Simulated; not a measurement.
# What r²SCAN and CCSD(T) cost for CCl2Si

CCl2Si (SMILES [Si]=C(Cl)Cl) has 4 atoms, and is taken here as neutral and with spin multiplicity 1. A run at the CCSD(T)/def2-TZVPP level (157 basis functions) took 38 s, on 1 thread of an Intel Xeon Platinum 8488C (Sapphire Rapids). Every run below took under a minute.

Neighbour distances: C–Cl 1.74 Å, Si–C 1.75 Å. Single points, run with an electronic-structure code. Hardware for each run: 1 thread of an Intel Xeon Platinum 8488C (Sapphire Rapids).
- PBE0 (def2-TZVPD, 172 functions; also forces): 5.1 s; energy −1247.48484 hartree, HOMO–LUMO gap 2.97 eV, dipole 1.59 D
- CCSD(T) (def2-TZVPP, 157 functions; 16 frozen orbitals): 38 s; energy −1246.44589 hartree, correlation energy −0.70557 hartree

No cost ratio is given, since the runs differ in settings.

Another geometry was used too. Neighbour distances: C–Cl 1.75 Å, Si–C 1.79 Å. Single point, run with an electronic-structure code. Settings: def2-SVP (68 functions); no search from other starts. r²SCAN-D4 took 1.1 s on 1 thread of an Intel Xeon Platinum 8488C (Sapphire Rapids). Result: energy −1247.38343 hartree.

The CCSD(T)/def2-TZVPP run was launched with `dft run input.yaml --threads 1 --pin off --max-ram 2610MiB --events-out events.jsonl --progress --plain --runs-dir runs`.

Times are wall-clock times, each measured once on a shared host, where other jobs can slow it. The program was a development build of December 2026, and later builds may differ in speed. Unless noted, its times include a search for a lower state from other starts. The results hold for the settings shown, and need not be converged.
